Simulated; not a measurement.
# What r²SCAN and CCSD(T) cost for C5H5NO2S

C5H5NO2S (SMILES N=C1CC(=O)C(=O)CS1) has 14 atoms, and is taken here as neutral and with spin multiplicity 1. A run at the CCSD(T)/def2-SVP level (155 basis functions) needed 83 s, on 2 threads of an Intel Xeon at 2.7 GHz. Every run below took under five minutes.

Neighbour distances include: C–S 1.80 to 1.83 Å, C–O 1.20 Å, C–N 1.27 Å, C–C 1.51 to 1.55 Å. Single points, run with an electronic-structure code. Each one ran with 2 threads of an Intel Xeon at 2.7 GHz.

| Method | Basis | Energy (hartree) | Correlation energy (hartree) | Wall time | Notes |
| --- | --- | --- | --- | --- | --- |
| MP2 | def2-TZVPP (360 functions) | −795.70336 | −1.61692 | 30 s | 13 frozen orbitals |
| CCSD(T) | def2-SVP (155 functions) | −794.88971 | −1.40630 | 83 s | 13 frozen orbitals |

No cost ratio is given, since the runs differ in settings.

Another geometry was used too. Neighbour distances include: C–S 1.80 to 1.83 Å, C–O 1.20 Å, C–N 1.25 Å, C–C 1.50 to 1.53 Å. Single point, computed with an electronic-structure code. Settings: def2-SVP (155 functions); no search from other starts. r²SCAN-D4 took 3.6 s on 2 threads of an Intel Xeon at 2.7 GHz. Result: energy −796.23688 hartree, HOMO–LUMO gap 2.58 eV.

The CCSD(T)/def2-SVP run was launched with `dft run input.yaml --threads 2 --pin off --max-ram 5220MiB --events-out events.jsonl --progress --plain --runs-dir runs`.

Times are wall-clock times, each measured once on a host shared with other jobs, which makes it rough. The program was a development build of December 2026, and later builds may differ in speed. Unless noted, its times include a search for a lower state from other starts. Results belong to these settings; their convergence is not shown here.
